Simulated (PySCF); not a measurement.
# CH7B2NO at 3 levels of theory: results, times and hardware

CH7B2NO (SMILES BNBOC) has 12 atoms, and is taken here as neutral and with spin multiplicity 1. An NMR calculation at the PBE0/pcSseg-1 level (120 basis functions) took 20 s in PySCF, on 1 thread of an Intel Xeon Platinum 8488C (Sapphire Rapids). Every run below took under a minute.

Neighbour distances include: C–O 1.41 Å, B–O 1.35 Å, B–N 1.40 to 1.43 Å, N–H 1.01 Å. NMR calculations, run with PySCF 2.14.0 (with in-house routines). Settings: pcSseg-1 (120 functions); density fitting. Hardware for each run: 1 thread of an Intel Xeon Platinum 8488C (Sapphire Rapids).
- BLYP (also field gradients): 14 s; mean C shielding 118.4 ppm, mean H shielding 26.94 ppm, HOMO–LUMO gap 5.62 eV
- PBE0 (also field gradients and fields on a grid): 20 s; mean C shielding 129.6 ppm, mean H shielding 26.88 ppm, HOMO–LUMO gap 7.97 eV
- ωB97X-D: 11 s; mean C shielding 129.5 ppm, mean H shielding 27.09 ppm, HOMO–LUMO gap 11.75 eV

No ratio to BLYP is drawn for PBE0 or ωB97X-D, since the runs differ in settings.

Each time is the wall time of a single run on a host shared with other jobs, which makes it rough. The results hold for the settings shown, and need not be converged.
